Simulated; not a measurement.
Timings for C2H4GaN: LDA, ωB97X and more

C2H4GaN has 8 atoms, and is taken here as neutral and with spin multiplicity 3, which need not be its ground state. A run at the ωB97X/def2-SVPD level (130 basis functions) needed 5.5 s, on 2 threads of an AMD EPYC 9R14 (Zen 4). Every run below took under a minute.

Neighbour distances include: Ga–C 2.04 Å, C–N 1.36 Å, C–C 1.35 Å, N–H 1.00 to 1.01 Å. Single points, run with an electronic-structure code. Settings: unrestricted. Hardware for each run: 2 threads of an AMD EPYC 9R14 (Zen 4).

Method  Basis                         Energy (hartree)  Wall time  Notes
LDA     x2c-TZVPPall (197 functions)  −2072.89250       2.0 s      no search from other starts
BLYP    cc-pVDZ (89 functions)        −2058.07230       12 s

No cost ratio is given, since the runs differ in settings.

Another geometry was used too. Neighbour distances include: Ga–C 1.81 Å, C–N 1.29 Å, C–C 1.76 Å, N–H 0.97 to 1.03 Å. The geometry need not be a minimum. Single point with forces, computed with an electronic-structure code. Settings: def2-SVPD (130 functions); unrestricted. ωB97X took 5.5 s on 2 threads of an AMD EPYC 9R14 (Zen 4). Result: energy −2057.03274 hartree, dipole 4.44 D.

The ωB97X/def2-SVPD run was launched with:
    dft run in.yaml --threads 2 --pin off --events-out ev --progress --plain --max-ram 4352MiB

Times are wall-clock times, each measured once on a shared host, where other jobs can slow it. The times of the program are those of a development build of December 2026. Unless noted, its times include a search for a lower state from other starts. The results hold for the settings shown, and need not be converged.
